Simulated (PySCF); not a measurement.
# Timings for C6H11NO: revPBE and PBE0

C6H11NO (SMILES C=CC(CC)C(N)=O) has 19 atoms, and is taken here as neutral and with spin multiplicity 1. An NMR calculation at the PBE0/pcSseg-1 level (191 basis functions) took 41 s in PySCF, on 1 thread of an Arm Neoverse V1. Every run below took under a minute.

Neighbour distances include: C–O 1.21 Å, C–N 1.35 Å, C–C 1.32 to 1.53 Å, N–H 1.00 to 1.01 Å. NMR calculations, computed with PySCF 2.14.0 (with in-house routines). Settings: density fitting. Each one ran with 1 thread of an Arm Neoverse V1.

| Method | Basis | Mean C shielding (ppm) | Mean H shielding (ppm) | HOMO–LUMO gap (eV) | Wall time | Notes |
| --- | --- | --- | --- | --- | --- | --- |
| revPBE | STO-3G (51 functions) | 164.9 | 30.23 | 4.17 | 10 s |  |
| PBE0 | pcSseg-1 (191 functions) | 95.6 | 28.53 | 7.01 | 41 s | also field gradients and fields on a grid |

No ratio is drawn from the two times, since the runs differ in settings.

Each time is the wall time of a single run on a shared host, where other jobs can slow it. The results hold for the settings shown, and need not be converged.
